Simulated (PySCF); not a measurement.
# C6H7O3P: results and run times by method

C6H7O3P (SMILES O=P(O)(O)c1ccccc1) has 17 atoms, and is taken here as neutral and with spin multiplicity 1. An NMR calculation at the PBE0/pcSseg-1 level (212 basis functions) took 19 s in PySCF, on 1 thread of an AMD EPYC 9B45 (Zen 5).

Neighbour distances include: P–O 1.48 to 1.63 Å, C–P 1.79 Å, C–C 1.39 to 1.40 Å, O–H 0.97 Å. NMR calculations, computed with PySCF 2.14.0 (with in-house routines). Settings: pcSseg-1 (212 functions); density fitting; continuum solvent, chloroform. Each one ran with 1 thread of an AMD EPYC 9B45 (Zen 5).

| Method | Mean C shielding (ppm) | Mean H shielding (ppm) | HOMO–LUMO gap (eV) | Wall time |
| --- | --- | --- | --- | --- |
| PBE0 | 48.3 | 24.51 | 6.62 | 19 s |
| WP04 | 36.6 | 25.00 | 5.62 | 19 s |
| ωB97X-D | 47.1 | 24.59 | 10.11 | 26 s |

Times are wall-clock times, each measured once on a shared host, where other jobs can slow it. Results belong to these settings; their convergence is not shown here.
